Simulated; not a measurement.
# What HF and r²SCAN cost for CH2NaO

CH2NaO has 5 atoms, and is taken here with a charge of −1 and with spin multiplicity 1. A run at the r²SCAN-D4/def2-SVPD level (77 basis functions) took 8.2 s, on 1 thread of an Intel Xeon at 2.5 GHz (Skylake/Cascade Lake). Every run below took under ten seconds.

Neighbour distances: Na–O 2.11 Å, Na–C 2.50 Å, C–O 1.17 Å, Na–H 1.62 to 2.31 Å. Single points, computed with an electronic-structure code. Hardware for each run: 1 thread of an Intel Xeon at 2.5 GHz (Skylake/Cascade Lake).
- r²SCAN-D4 (def2-SVPD, 77 functions; no search from other starts): 8.2 s; energy −276.49918 hartree
- HF (STO-3G, 21 functions): 0.87 s; energy −271.87130 hartree

No ratio is drawn from the two times, since the runs differ in settings. A busy host probably lengthened the run of r²SCAN-D4/def2-SVPD.

The r²SCAN-D4/def2-SVPD run was launched with `dft run input.yaml --threads 1 --pin off --max-ram 2610MiB --events-out events.jsonl --progress --plain --runs-dir runs`.

Each time is the wall time of a single run on a shared host, where other jobs can slow it. The program was a development build of December 2026, and later builds may differ in speed. Unless noted, its times include a search for a lower state from other starts. The results hold for the settings shown, and need not be converged.
